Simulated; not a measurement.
# How long does PBE0 take for GeH3O3F?

GeH3O3F (SMILES [OH][Ge]([OH])([OH])[F]) has 8 atoms, and is taken here as neutral and with spin multiplicity 3, which need not be its ground state. A run at the PBE0/def2-TZVPD level (241 basis functions) needed 74 s, on 2 threads of an Intel Xeon Platinum 8488C (Sapphire Rapids). Every run below took under five minutes.

Neighbour distances: Ge–F 1.73 Å, Ge–O 1.74 Å, O–H 0.96 Å. Single point, run with an electronic-structure code. Settings: def2-TZVPD (241 functions); unrestricted. PBE0 took 74 s on 2 threads of an Intel Xeon Platinum 8488C (Sapphire Rapids). Result: energy −2403.75100 hartree.

Another geometry was used too. Neighbour distances: Ge–F 1.74 Å, Ge–O 1.70 Å, O–H 0.96 Å. Single point, computed with an electronic-structure code. Settings: def2-SVP (103 functions); unrestricted; no search from other starts. r²SCAN-D4 took 3.3 s on 2 threads of an Intel Xeon Platinum 8488C (Sapphire Rapids). Result: energy −2403.49324 hartree.

The PBE0/def2-TZVPD run was launched with `dft run input.yaml --threads 2 --pin off --max-ram 5220MiB --events-out events.jsonl --progress --plain --runs-dir runs`.

Each time is the wall time of a single run on a shared host, where other jobs can slow it. The times of the program are those of a development build of December 2026. Unless noted, its times include a search for a lower state from other starts. The results hold for the settings shown, and need not be converged.
